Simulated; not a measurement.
# The cost of calculations on SiHSCl2

SiHSCl2 (SMILES S[Si](Cl)Cl) has 5 atoms, and is taken here as neutral and with spin multiplicity 2. A run at the CCSD(T)/def2-TZVPP level (182 basis functions) took 98 s, on 4 threads of an Arm Neoverse V1.

Neighbour distances: Si–Cl 2.05 to 2.06 Å, Si–S 2.13 Å, S–H 1.35 Å. Single points, computed with an electronic-structure code. Settings: unrestricted. Each run used 4 threads of an Arm Neoverse V1.

| Method | Basis | Energy (hartree) | Correlation energy (hartree) | Dipole (D) | Wall time | Notes |
| --- | --- | --- | --- | --- | --- | --- |
| BLYP-D4 | def2-TZVPP (182 functions) | −1608.83449 | – | – | 2.3 s |  |
| revPBE-D4 | def2-TZVPP (182 functions) | −1608.54697 | – | – | 2.2 s |  |
| B97M-V | def2-TZVPP (182 functions) | −1608.41541 | – | – | 9.0 s |  |
| r²SCAN-D4 | def2-TZVPP (182 functions) | −1608.72296 | – | 1.34 | 6.0 s | also forces |
| HSE06-D4 | def2-TZVPP (182 functions) | −1608.24656 | – | – | 4.1 s |  |
| PBE0-D4 | def2-TZVPP (182 functions) | −1608.27577 | – | – | 3.7 s |  |
| r²SCAN0-D4 | def2-TZVPP (182 functions) | −1608.70780 | – | – | 7.0 s |  |
| PBE-QIDH | def2-TZVPP (182 functions) | −1607.92956 | – | – | 4.3 s | 20 frozen orbitals |
| MP2 | def2-QZVPP (310 functions) | −1606.95328 | −0.71089 | – | 12 s | 20 frozen orbitals |
| RPA@PBE | def2-TZVPP (182 functions) | −1607.23155 | −1.09151 | – | 3.5 s | 20 frozen orbitals |
| CCSD(T) | def2-TZVPP (182 functions) | −1606.92836 | −0.73162 | – | 98 s | 20 frozen orbitals |

No ratio to BLYP-D4/def2-TZVPP is drawn for the higher levels, because of different settings or searches for a lower state.

The CCSD(T)/def2-TZVPP run was launched with `dft run in.yaml --threads 4 --pin off --events-out ev --progress --plain --max-ram 10444MiB`.

Each time is the wall time of a single run on a shared host, where other jobs can slow it. The times of the program are those of a development build of December 2026. Unless noted, its times include a search for a lower state from other starts. The results hold for the settings shown, and need not be converged.
